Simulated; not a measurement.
# CH3CaMgS at 2 levels of theory: results, times and hardware

CH3CaMgS has 7 atoms, and is taken here with a charge of −1 and with spin multiplicity 3, which need not be its ground state. A run at the CCSD(T)/def2-SVPD level (119 basis functions) finished in 83 s, on 2 threads of an Arm Neoverse V2. Every run below took under five minutes.

Neighbour distances include: Ca–S 2.67 Å, Ca–Mg 3.88 Å, Mg–S 2.30 Å, Ca–C 2.45 Å. Single points, run with an electronic-structure code. Settings: unrestricted. Hardware for each run: 2 threads of an Arm Neoverse V2.

| Method | Basis | Energy (hartree) | Correlation energy (hartree) | Wall time | Notes |
| --- | --- | --- | --- | --- | --- |
| MP2 | def2-TZVPPD (210 functions) | −1314.38139 | −0.75736 | 14 s | 12 frozen orbitals |
| CCSD(T) | def2-SVPD (119 functions) | −1313.81540 | −0.51606 | 83 s | 12 frozen orbitals |

No cost ratio is given, since the runs differ in settings.

The CCSD(T)/def2-SVPD run was launched with `dft run input.yaml --threads 2 --pin off --max-ram 4350MiB --events-out events.jsonl --progress --plain --runs-dir runs`.

Times are wall-clock times, each measured once on a host shared with other jobs, which makes it rough. The program was a development build of December 2026, and later builds may differ in speed. Unless noted, its times include a search for a lower state from other starts. The results hold for the settings shown, and need not be converged.
